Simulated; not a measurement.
# How long does r²SCAN take for Be12Mo?

The system is a periodic cell of composition Be12Mo. A run at the r²SCAN level (13 atoms, 7×7×9 k mesh) finished in 91 s, on 1 thread of an Arm Neoverse V1. Every run below took under five minutes.

Cell: 13 atoms, edges of 5.518, 5.518 and 4.203 Å, angles of 112.4°, 112.4° and 81.7°, 8.42 Å³ per atom. Single points with forces and stress, run with an electronic-structure code. Settings: no spin polarisation.
- PBE (plane waves to 420 eV with PAW; 4×4×6 mesh): 5.7 s on 1 thread of an Arm Neoverse V2; no gap, pressure −0.1 GPa, largest force 0.062 eV/Å
- r²SCAN (plane waves to 500 eV with PAW; 7×7×9 mesh; also populations, fields on a grid and field gradients): 91 s on 1 thread of an Arm Neoverse V1; no gap, pressure −0.5 GPa, largest force 0.041 eV/Å

No ratio is drawn from the two times, since the runs differ in hardware and settings.

The r²SCAN run was launched with `dft run input.yaml --threads 1 --pin off --max-ram 2560MiB --backend cpu --events-out ev --progress --plain --runs-dir out`.

Each time is the wall time of a single run on a shared host, where other jobs can slow it. The program was a development build of December 2026, and later builds may differ in speed. Results belong to these settings; their convergence is not shown here.
